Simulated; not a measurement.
# C2H8Mg2: results and run times by method

C2H8Mg2 has 12 atoms, and is taken here as neutral and with spin multiplicity 1. A run at the CCSD(T)/def2-TZVP level (174 basis functions) needed 58 s, on 4 threads of an Arm Neoverse V2, building on an earlier run. Every run below took under a minute.

Neighbour distances: Mg–Mg 2.80 Å, Mg–C 2.09 Å, Mg–H 1.88 Å, C–H 1.10 to 1.11 Å. Single points, run with an electronic-structure code. Settings: no search from other starts. Each run used 4 threads of an Arm Neoverse V2.

| Method | Basis | Energy (hartree) | Correlation energy (hartree) | HOMO–LUMO gap (eV) | Dipole (D) | Wall time | Notes |
| --- | --- | --- | --- | --- | --- | --- | --- |
| BLYP-D4 | def2-TZVP (174 functions) | −481.16206 | – | 3.61 | – | 1.7 s | started from an earlier run |
| PBE-D4 | def2-TZVP (174 functions) | −480.82323 | – | 3.64 | 0.05 | 1.8 s | started from an earlier run; also forces |
| B97M-V | def2-TZVP (174 functions) | −481.12302 | – | 3.93 | – | 6.5 s | started from an earlier run |
| r²SCAN-D4 | def2-TZVP (174 functions) | −481.08854 | – | 4.14 | – | 2.9 s | started from an earlier run |
| HF | 6-31G (60 functions) | −479.51487 | – | 10.25 | – | 0.25 s |  |
| LC-ωPBE | def2-TZVP (174 functions) | −481.00272 | – | 9.91 | – | 1.8 s | started from an earlier run |
| PBE0-D4 | def2-TZVP (174 functions) | −480.88046 | – | 5.43 | – | 1.8 s | started from an earlier run |
| ωB97M-V | def2-TZVP (174 functions) | −481.10350 | – | 8.94 | – | 6.5 s | started from an earlier run |
| PBE-QIDH | def2-TZVP (174 functions) | −480.78853 | – | – | – | 2.8 s | 4 frozen orbitals; started from an earlier run |
| RPA@PBE | def2-TZVP (174 functions) | −480.87419 | −1.29162 | – | – | 3.1 s | 4 frozen orbitals; started from an earlier run |
| CCSD(T) | def2-TZVP (174 functions) | −480.47106 | −0.85339 | – | – | 58 s | 4 frozen orbitals; started from an earlier run |

No ratio to PBE-D4/def2-TZVP is drawn for the higher levels, since the runs differ in settings.

Neighbour distances at the start: Mg–Mg 2.77 Å, Mg–C 2.06 Å, Mg–H 1.94 Å, C–H 1.09 Å. Geometry optimisations, computed with an electronic-structure code. Settings: def2-SVP (104 functions); no search from other starts.

| Method | Energy (hartree) | HOMO–LUMO gap (eV) | Dipole (D) | Wall time | Hardware |
| --- | --- | --- | --- | --- | --- |
| r²SCAN-D4 | −480.85184 | 4.13 | 0.05 | 23 s | 2 threads, Intel Xeon Platinum 8259CL (Cascade Lake) |
| B3LYP-D4 | −481.02396 | 5.01 | 0.05 | 12 s | 4 threads, Arm Neoverse V2 |

No cost ratio is given, since the runs differ in hardware.

The CCSD(T)/def2-TZVP run was launched with `dft run in.yaml --threads 4 --pin off --events-out ev --progress --plain --max-ram 3916MiB`.

Times are wall-clock times, each measured once on a shared host, where other jobs can slow it. The program was a development build of December 2026, and later builds may differ in speed. The results hold for the settings shown, and need not be converged.
